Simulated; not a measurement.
Timings for CH2Ge3: r²SCAN and PBE0

CH2Ge3 (SMILES [CH2]1[Ge]2=[Ge]=[Ge]12) has 6 atoms, and is taken here as neutral and with spin multiplicity 3, which need not be its ground state. A run at the PBE0/def2-TZVPD level (217 basis functions) took 1.7 min, on 2 threads of an Arm Neoverse V2.

Neighbour distances: Ge–Ge 2.40 to 2.52 Å, Ge–C 2.00 Å, C–H 1.10 Å. Single point, computed with an electronic-structure code. Settings: def2-TZVPD (217 functions); unrestricted. PBE0 took 1.7 min on 2 threads of an Arm Neoverse V2. Result: energy −6269.43193 hartree.

Another geometry was used too. Neighbour distances: Ge–Ge 2.40 to 2.55 Å, Ge–C 2.00 to 2.01 Å, C–H 1.09 Å. Single point, run with an electronic-structure code. Settings: def2-SVP (120 functions); unrestricted; no search from other starts. r²SCAN-D4 took 11 s on 2 threads of an Arm Neoverse V2. Result: energy −6269.39928 hartree.

The PBE0/def2-TZVPD run was launched with:
    dft run input.yaml --threads 2 --pin off --max-ram 4350MiB --events-out events.jsonl --progress --plain --runs-dir runs

Times are wall-clock times, each measured once on a shared host, where other jobs can slow it. The times of the program are those of a development build of December 2026. Unless noted, its times include a search for a lower state from other starts. Results belong to these settings; their convergence is not shown here.
